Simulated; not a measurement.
# The cost of calculations on IrGe2Si4

The system is a crystal of composition IrGe2Si4. A run at the r²SCAN level (7 atoms, 8×8×4 k mesh) took 45 s, on 1 thread of an Intel Xeon Platinum 8259CL (Cascade Lake). Every run below took under a minute.

Cell: 7 atoms, space group P4/mmm, edges of 4.137, 4.137 and 8.106 Å, angles of 90°, 19.82 Å³ per atom. Single points with forces and stress, computed with an electronic-structure code. Settings: no spin polarisation. Hardware for each run: 1 thread of an Intel Xeon Platinum 8259CL (Cascade Lake).
- PBE (plane waves to 420 eV with PAW; 6×6×4 mesh): 14 s; no gap, pressure −0.2 GPa, largest force 0.053 eV/Å
- r²SCAN (plane waves to 500 eV with PAW; 8×8×4 mesh): 45 s; no gap, pressure −2.8 GPa, largest force 0.055 eV/Å

No ratio is drawn from the two times, since the runs differ in settings.

The r²SCAN run was launched with `dft run input.yaml --threads 1 --pin off --max-ram 2560MiB --backend cpu --events-out ev --progress --plain --runs-dir out`.

Times are wall-clock times, each measured once on a shared host, where other jobs can slow it. The program was a development build of December 2026, and later builds may differ in speed. Results belong to these settings; their convergence is not shown here.
